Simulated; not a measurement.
# How long does CCSD(T) take for C5H7BBrF?

C5H7BBrF (SMILES FB(Br)C1CC12CC2) has 15 atoms, and is taken here as neutral and with spin multiplicity 1. A run at the CCSD(T)/def2-SVP level (165 basis functions) took 93 s, on 4 threads of an Arm Neoverse V1. Every run below took under five minutes.

Neighbour distances include: B–Br 1.94 Å, B–F 1.32 Å, C–C 1.46 to 1.55 Å, B–C 1.54 Å. Single points, computed with an electronic-structure code. Each run used 4 threads of an Arm Neoverse V1.

| Method | Basis | Energy (hartree) | Correlation energy (hartree) | Wall time | Notes |
| --- | --- | --- | --- | --- | --- |
| MP2 | def2-TZVPP (363 functions) | −2891.55669 | −1.44427 | 14 s | 16 frozen orbitals |
| CCSD(T) | def2-SVP (165 functions) | −2890.70632 | −1.26512 | 93 s | 16 frozen orbitals |

No cost ratio is given, since the runs differ in settings.

Another geometry was used too. Neighbour distances include: B–Br 1.89 Å, B–F 1.32 Å, C–C 1.46 to 1.54 Å, B–C 1.54 Å. Single point, computed with an electronic-structure code. Settings: def2-SVP (165 functions); no search from other starts. r²SCAN-D4 took 3.3 s on 4 threads of an Arm Neoverse V1. Result: energy −2892.90600 hartree.

The CCSD(T)/def2-SVP run was launched with `dft run input.yaml --threads 4 --pin off --max-ram 7830MiB --events-out events.jsonl --progress --plain --runs-dir runs`.

Times are wall-clock times, each measured once on a shared host, where other jobs can slow it. The times of the program are those of a development build of December 2026. Unless noted, its times include a search for a lower state from other starts. The results hold for the settings shown, and need not be converged.
